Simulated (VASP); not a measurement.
# NaAcTe2: results and run times by method

The system is a crystal of composition NaAcTe2. A run at the r²SCAN level (4 atoms, 6×6×6 k mesh) finished in 63 min in VASP, with 1 MPI rank on an AMD EPYC (Zen 5).

Cell: 4 atoms, space group R-3m, edges of 8.057 Å, angles of 34.5°, 37.47 Å³ per atom. Single points with forces and stress, computed with VASP 6.6.1. Settings: a 6×6×6 k mesh.
- PBE+SOC (plane waves to 500 eV with PAW (Ac, Na_pv, Te); noncollinear spin; also populations): 25 min with 1 MPI rank on an Intel Xeon; pressure −0.1 GPa, largest force 0.002 eV/Å
- r²SCAN (plane waves to 800 eV with PAW (Ac, Na_pv, Te); no spin polarisation): 63 min with 1 MPI rank on an AMD EPYC (Zen 5); gap 2.09 eV, pressure −0.2 GPa, largest force 0.029 eV/Å

No ratio is drawn from the two times, since the runs differ in hardware and settings. The time of r²SCAN includes a first step with PBE, which took 8.6 min.

Each step of the r²SCAN run was launched with `mpirun -np 1 vasp_std > vasp.out`.

Times are wall-clock times, each measured once on a host shared with other jobs, which makes it rough. Gaps are read on the k mesh, which can miss the band edges. Results belong to these settings; their convergence is not shown here.
